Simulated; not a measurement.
# C4H3Cl at 11 levels of theory: results, times and hardware

C4H3Cl (SMILES C=C1C=C1Cl) has 8 atoms, and is taken here as neutral and with spin multiplicity 1. A run at the CCSD(T)/def2-TZVPP level (208 basis functions) took 90 s, on 2 threads of an Arm Neoverse V1. Every run below took under five minutes.

Neighbour distances: C–Cl 1.67 Å, C–C 1.31 to 1.45 Å, C–H 1.08 Å. Single points, run with an electronic-structure code. Each one ran with 2 threads of an Arm Neoverse V1.

| Method | Basis | Energy (hartree) | Correlation energy (hartree) | HOMO–LUMO gap (eV) | Dipole (D) | Wall time | Notes |
| --- | --- | --- | --- | --- | --- | --- | --- |
| BLYP-D4 | def2-TZVPP (208 functions) | −614.32640 | – | 3.40 | – | 2.6 s |  |
| revPBE-D4 | def2-TZVPP (208 functions) | −614.27689 | – | 3.44 | – | 2.6 s |  |
| B97M-V | def2-TZVPP (208 functions) | −614.26455 | – | 3.90 | – | 11 s |  |
| r²SCAN-D4 | def2-TZVPP (208 functions) | −614.25303 | – | 3.80 | 1.64 | 6.0 s | also forces |
| HSE06-D4 | def2-TZVPP (208 functions) | −614.02486 | – | 4.71 | – | 3.8 s |  |
| LC-ωPBE | def2-TZVPP (208 functions) | −614.13066 | – | 10.46 | – | 3.0 s |  |
| PBE0-D4 | def2-TZVPP (208 functions) | −614.04172 | – | 5.49 | – | 3.3 s |  |
| B2PLYP | def2-TZVPP (208 functions) | −614.10444 | – | – | – | 6.5 s | 9 frozen orbitals |
| MP2 | def2-QZVPP (388 functions) | −613.53954 | −0.86425 | – | – | 21 s | 9 frozen orbitals |
| RPA@PBE | def2-TZVPP (208 functions) | −613.89997 | −1.29307 | – | – | 5.5 s | 9 frozen orbitals |
| CCSD(T) | def2-TZVPP (208 functions) | −613.53583 | −0.87960 | – | – | 90 s | 9 frozen orbitals |

At the same numerical settings on the same kind of machine, B2PLYP/def2-TZVPP took about 2.5 times as long as BLYP-D4/def2-TZVPP, RPA@PBE/def2-TZVPP about 2.2 times and CCSD(T)/def2-TZVPP about 35 times. No ratio to BLYP-D4/def2-TZVPP is drawn for r²SCAN-D4/def2-TZVPP or MP2/def2-QZVPP, since the runs differ in settings.

The CCSD(T)/def2-TZVPP run was launched with `dft run in.yaml --threads 2 --pin off --events-out ev --progress --plain --max-ram 4352MiB`.

Times are wall-clock times, each measured once on a host shared with other jobs, which makes it rough. The program was a development build of December 2026, and later builds may differ in speed. Unless noted, its times include a search for a lower state from other starts. The results hold for the settings shown, and need not be converged.
